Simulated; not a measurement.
How long does HSE06 take for Al32As31?

The system is a supercell of composition Al32As31 with a charge of −2 per cell. A run at the HSE06 level (63 atoms, 1×1×1 shifted k mesh) finished in 67 s, on one NVIDIA GB300 GPU and 8 threads of an Arm Neoverse V2.

Cell: 63 atoms, edges of 11.348 Å, angles of 90°, 23.20 Å³ per atom. Single point with forces, populations and analysis of states, run with an electronic-structure code. Settings: plane waves to 420 eV with PAW; a 1×1×1 shifted k mesh; spin-polarised; symmetry off. HSE06 took 67 s on one NVIDIA GB300 GPU and 8 threads of an Arm Neoverse V2. Result: largest force 0.154 eV/Å.

At one k point in this cell, the results of HSE06 may be off.

Starting cell: 63 atoms, edges of 11.348 Å, angles of 90°, 23.20 Å³ per atom. Its atoms' positions may differ from those above. Relaxation of the atoms, run with an electronic-structure code. Further output: populations. Settings: plane waves to 420 eV with PAW; a 1×1×1 shifted k mesh; spin-polarised; symmetry off. PBEsol took 23 s on one NVIDIA GB300 GPU and 8 threads of an Arm Neoverse V2. Result: gap 0.33 eV, net moment 1.00 μB.

The HSE06 run was launched with:
    dft run in.yaml --threads 8 --pin off --max-ram 118750MiB --runs-dir r --events-out ev --progress --plain --backend cuda --devices 0,

Times are wall-clock times, each measured once on a host shared with other jobs, which makes it rough. Other jobs may have used the GPU too. The program was a development build of December 2026, and later builds may differ in speed. With spin, its times can include a search for a lower state. Gaps lie between the cell's highest filled and lowest empty level on the k mesh. The results hold for the settings shown, and need not be converged.
